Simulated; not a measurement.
# What PBEsol and HSE06 cost for Cu4In4Se5S3

The system is a periodic cell of composition Cu4In4Se5S3. A run at the HSE06 level (64 atoms, 1×1×1 shifted k mesh) finished in 77 s, on one NVIDIA GB300 GPU and 8 threads of an Arm Neoverse V2. Every run below took under five minutes.

Cell: 64 atoms, edges of 11.310, 11.309 and 11.390 Å, angles of 90°, 22.76 Å³ per atom. Single point with forces, populations and analysis of states, computed with an electronic-structure code. Settings: plane waves to 420 eV with PAW; a 1×1×1 shifted k mesh; no spin polarisation; symmetry off. HSE06 took 77 s on one NVIDIA GB300 GPU and 8 threads of an Arm Neoverse V2. Result: gap 1.94 eV, largest force 0.612 eV/Å.

The forces show that the atoms are well away from equilibrium.

Starting cell: 64 atoms, space group P1, edges of 11.313, 11.313 and 11.386 Å, angles of 90°, 22.77 Å³ per atom. Relaxation of the atoms and part of the cell, computed with an electronic-structure code. Further output: populations. Settings: plane waves to 420 eV with PAW; a 1×1×1 shifted k mesh; no spin polarisation; symmetry off. PBEsol took 17 s on one NVIDIA GB300 GPU and 8 threads of an Arm Neoverse V2. Result: relaxed volume 22.76 Å³/atom, gap 0.92 eV.

The HSE06 run was launched with `dft run in.yaml --threads 8 --pin off --max-ram 118750MiB --runs-dir r --events-out ev --progress --plain --backend cuda --devices 0,`.

Each time is the wall time of a single run on a shared host, where other jobs can slow it. Other jobs may have used the GPU too. The program was a development build of December 2026, and later builds may differ in speed. Gaps are read on the k mesh, which can miss the band edges. Results belong to these settings; their convergence is not shown here.
